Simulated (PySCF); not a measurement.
# How long does TPSSh take for Bi2H2O4?

Bi2H2O4 has 8 atoms, and is taken here as neutral and with spin multiplicity 1. A run at the TPSSh level (118 basis functions) needed 12 s in PySCF, on 2 threads of an Arm Neoverse V1, building on an earlier run.

Neighbour distances: Bi–Bi 3.25 Å, Bi–O 2.10 to 2.12 Å, O–H 0.97 Å. Single points with forces, computed with PySCF 2.14.0. Settings: Bi def2-SVP with ECP60, O def2-SVP, H def2-SVP (118 functions); density fitting; started from an earlier run. Each run used 2 threads of an Arm Neoverse V1.
- PBE: 9.4 s; energy −730.92981 hartree, HOMO–LUMO gap 3.32 eV, dipole 2.67 D
- revPBE: 9.3 s; energy −731.23439 hartree, HOMO–LUMO gap 3.35 eV, dipole 2.74 D
- TPSSh: 12 s; energy −731.03416 hartree, HOMO–LUMO gap 4.36 eV, dipole 3.00 D
- ωB97X: 12 s; energy −731.15196 hartree, HOMO–LUMO gap 9.77 eV, dipole 3.50 D

No ratio to PBE is drawn for TPSSh or ωB97X, because of a start from an earlier run.

The TPSSh run was launched with `OMP_NUM_THREADS=2 python run.py`.

Each time is the wall time of a single run on a host shared with other jobs, which makes it rough. The results hold for the settings shown, and need not be converged.
